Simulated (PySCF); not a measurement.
# The cost of calculations on C8H8ClO2

C8H8ClO2 (SMILES COC([O-])c1ccc(Cl)cc1) has 19 atoms, and is taken here with a charge of −1 and with spin multiplicity 1. An NMR calculation at the PBE0/pcSseg-1 level (234 basis functions) finished in 57 s in PySCF, on 1 thread of an Arm Neoverse V1. Every run below took under a minute.

Neighbour distances: C–Cl 1.76 Å, C–O 1.28 to 1.51 Å, C–C 1.39 to 1.55 Å, C–H 1.09 to 1.13 Å. NMR calculation, computed with PySCF 2.14.0 (with in-house routines). Settings: pcSseg-1 (234 functions); density fitting. PBE0 took 57 s on 1 thread of an Arm Neoverse V1. Result: mean C shielding 61.9 ppm, mean H shielding 25.72 ppm, HOMO–LUMO gap 4.07 eV.

The geometry is the same as above. Single point, run with PySCF 2.14.0 (with in-house routines). Settings: ma-def2-SVP (242 functions); density fitting; continuum solvent, dichloromethane. ωB97X-D3(BJ) took 32 s on 1 thread of an Arm Neoverse V1. Result: energy −920.14083 hartree, HOMO–LUMO gap 9.53 eV.

Times are wall-clock times, each measured once on a host shared with other jobs, which makes it rough. The results hold for the settings shown, and need not be converged.
